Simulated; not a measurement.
# The cost of calculations on AlSi20C23H9

The system is a slab of composition AlSi20C23H9. A run at the HSE06-D3(BJ) level (53 atoms, 3×2×1 k mesh) took 2.2 min, on 8 threads of an Intel Xeon Platinum 8488C (Sapphire Rapids). Every run below took under five minutes.

Cell: 53 atoms, edges of 6.166, 8.720 and 21.666 Å, angles of 90°. Single points, computed with an electronic-structure code. Settings: a 3×2×1 k mesh; no spin polarisation.
- PBE (plane waves to 420 eV with PAW; also forces): 6.5 s on 8 threads of an Intel Xeon Platinum 8488C (Sapphire Rapids); no gap, largest force 3.370 eV/Å
- RPBE (plane waves to 420 eV with PAW; also forces): 7.0 s on 8 threads of an Intel Xeon Platinum 8488C (Sapphire Rapids); no gap, largest force 3.303 eV/Å
- r²SCAN (plane waves to 500 eV with PAW; also forces): 16 s on 8 threads of an Intel Xeon Platinum 8488C (Sapphire Rapids); gap 0.06 eV, largest force 3.822 eV/Å
- HSE06-D3(BJ) (plane waves to 420 eV with PAW): 2.2 min on 8 threads of an Intel Xeon Platinum 8488C (Sapphire Rapids); gap 0.51 eV
- HSE06-D3(BJ) (plane waves to 420 eV with PAW): 13 s on one NVIDIA H100 GPU and 4 threads of an AMD EPYC 7R13 (Zen 3); gap 0.51 eV

No ratio to PBE is drawn for r²SCAN, HSE06-D3(BJ) (CPU) or HSE06-D3(BJ) (GPU), since the runs differ in hardware or settings. HSE06-D3(BJ) (CPU) gives a gap of 0.51 eV where PBE gives none. The forces show that the atoms are well away from equilibrium.

The HSE06-D3(BJ) (CPU) run was launched with `dft run input.yaml --threads 8 --pin off --max-ram 15360MiB --backend cpu --events-out ev --progress --plain --runs-dir out`.

Each time is the wall time of a single run on a host shared with other jobs, which makes it rough. Other jobs may have used the GPU too. The times of the program are those of a development build of December 2026. Gaps lie between the cell's highest filled and lowest empty level on the k mesh. Results belong to these settings; their convergence is not shown here.
